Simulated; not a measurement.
# Timings for TiNH4OClF2: HF and B3LYP

TiNH4OClF2 has 10 atoms, and is taken here as neutral and with spin multiplicity 1. A geometry optimisation at the B3LYP-D4/def2-SVP level (125 basis functions) took 2.3 min, on 4 threads of an Intel Xeon Platinum 8259CL (Cascade Lake).

Neighbour distances at the start include: Ti–Cl 2.19 Å, Ti–F 1.74 Å, Ti–N 2.00 Å, O–H 0.97 to 0.99 Å. No bond of normal length joins TiNH2ClF2 and H2O, which come within 2.26 Å. Geometry optimisation, run with an electronic-structure code. Settings: def2-SVP (125 functions). B3LYP-D4 took 2.3 min on 4 threads of an Intel Xeon Platinum 8259CL (Cascade Lake). Result: energy −1641.53679 hartree, dipole 3.81 D.

Neighbour distances at the start include: Ti–Cl 2.22 Å, Ti–F 1.72 Å, Ti–N 1.98 Å, O–H 0.95 to 0.97 Å. No bond of normal length joins TiNH2ClF2 and H2O, which come within 2.15 Å. Geometry optimisation, computed with an electronic-structure code. Settings: def2-SVP (125 functions). HF took 76 s on 2 threads of an Arm Neoverse V1. Result: energy −1638.14249 hartree, dipole 5.12 D.

The B3LYP-D4 run was launched with `dft run input.yaml --threads 4 --pin off --max-ram 5120MiB --backend cpu --events-out ev --progress --plain --runs-dir out`.

Times are wall-clock times, each measured once on a host shared with other jobs, which makes it rough. The times of the program are those of a development build of December 2026. Unless noted, its times include a search for a lower state from other starts. The results hold for the settings shown, and need not be converged.
